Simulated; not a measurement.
Timings for CH5AlB: HF and r²SCAN

CH5AlB (SMILES [BH3-][Al+][CH2]) has 8 atoms, and is taken here as neutral and with spin multiplicity 2. A run at the r²SCAN-D4/def2-SVP level (71 basis functions) finished in 2.2 s, on 1 thread of an Intel Xeon at 2.7 GHz. Every run below took under ten seconds.

Neighbour distances: Al–C 1.91 Å, Al–B 2.05 Å, C–H 1.10 Å, B–H 1.19 to 1.20 Å. Single points, run with an electronic-structure code. Settings: unrestricted. Each one ran with 1 thread of an Intel Xeon at 2.7 GHz.

Method     Basis                    Energy (hartree)  Wall time  Notes
r²SCAN-D4  def2-SVP (71 functions)  −308.07626        2.2 s      no search from other starts
HF         STO-3G (24 functions)    −303.61548        0.16 s

No cost ratio is given, since the runs differ in settings.

The r²SCAN-D4/def2-SVP run was launched with:
    dft run input.yaml --threads 1 --pin off --max-ram 2610MiB --events-out events.jsonl --progress --plain --runs-dir runs

Each time is the wall time of a single run on a shared host, where other jobs can slow it. The program was a development build of December 2026, and later builds may differ in speed. Unless noted, its times include a search for a lower state from other starts. The results hold for the settings shown, and need not be converged.
